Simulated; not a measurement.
# What PBE and r²SCAN50 cost for C2H8OSi

C2H8OSi has 12 atoms, and is taken here with a charge of −1 and with spin multiplicity 2. A run at the r²SCAN50/cc-pVDZ level (100 basis functions) finished in 1.4 s, on 4 threads of an Intel Xeon Platinum 8581C (Emerald Rapids). Every run below took under a minute.

Neighbour distances include: Si–O 1.65 Å, Si–C 1.87 Å, C–C 1.53 Å, Si–H 1.48 to 1.49 Å. Single points, run with an electronic-structure code. Settings: unrestricted.

| Method | Basis | Energy (hartree) | Wall time | Hardware | Notes |
| --- | --- | --- | --- | --- | --- |
| PBE | def2-QZVPD (532 functions) | −445.51308 | 41 s | 4 threads, Arm Neoverse V2 |  |
| r²SCAN50 | cc-pVDZ (100 functions) | −445.53013 | 1.4 s | 4 threads, Intel Xeon Platinum 8581C (Emerald Rapids) | also forces |

No ratio is drawn from the two times, since the runs differ in hardware and settings. The highest filled level lies above zero in at least one run, where the extra charge is then held only by the finite basis.

The r²SCAN50/cc-pVDZ run was launched with `dft run in.yaml --threads 4 --pin off --events-out ev --progress --plain --max-ram 10444MiB`.

Each time is the wall time of a single run on a shared host, where other jobs can slow it. The program was a development build of December 2026, and later builds may differ in speed. Unless noted, its times include a search for a lower state from other starts. Results belong to these settings; their convergence is not shown here.
